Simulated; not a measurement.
# What PBE and CCSD(T) cost for Ca2Se2

Ca2Se2 has 4 atoms, and is taken here as neutral and with spin multiplicity 1. A run at the CCSD(T)/def2-TZVPP level (168 basis functions) finished in 73 s, on 4 threads of an Arm Neoverse V1, building on an earlier run. Every run below took under five minutes.

Neighbour distances: Ca–Se 2.66 Å, Ca–Ca 3.35 Å. Single points, computed with an electronic-structure code. Settings: no search from other starts. Each run used 4 threads of an Arm Neoverse V1.

| Method | Basis | Energy (hartree) | Correlation energy (hartree) | HOMO–LUMO gap (eV) | Wall time | Notes |
| --- | --- | --- | --- | --- | --- | --- |
| BLYP-D4 | def2-TZVP (168 functions) | −6158.58043 | – | 1.94 | 2.6 s | started from an earlier run |
| PBE-D4 | def2-TZVP (168 functions) | −6157.33129 | – | 2.13 | 3.3 s | started from an earlier run; also forces |
| B97M-V | def2-TZVP (168 functions) | −6157.26345 | – | 2.31 | 12 s | started from an earlier run |
| r²SCAN-D4 | def2-TZVP (168 functions) | −6158.40281 | – | 2.77 | 7.0 s | started from an earlier run |
| HF | 6-31G (108 functions) | −6152.62626 | – | 6.95 | 1.3 s |  |
| B3LYP-D4 | 6-31G (108 functions) | −6157.80287 | – | 3.03 | 3.8 s |  |
| PBE0-D4 | def2-TZVP (168 functions) | −6157.57345 | – | 3.53 | 4.6 s | started from an earlier run |
| MP2 | def2-TZVP (168 functions) | −6154.35044 | −0.93623 | – | 3.2 s | 28 frozen orbitals; started from an earlier run |
| RPA@PBE | def2-TZVP (168 functions) | −6154.75563 | −1.41679 | – | 4.9 s | 28 frozen orbitals; started from an earlier run |
| CCSD(T) | def2-TZVPP (168 functions) | −6154.41445 | −1.00024 | – | 73 s | 28 frozen orbitals; started from an earlier run |

On like hardware and at like settings, B3LYP-D4/6-31G took about 2.9 times as long as HF/6-31G. No ratio to HF/6-31G is drawn for the other higher levels, since the runs differ in settings.

The CCSD(T)/def2-TZVPP run was launched with `dft run in.yaml --threads 4 --pin off --events-out ev --progress --plain --max-ram 4787MiB`.

Each time is the wall time of a single run on a host shared with other jobs, which makes it rough. The program was a development build of December 2026, and later builds may differ in speed. Results belong to these settings; their convergence is not shown here.
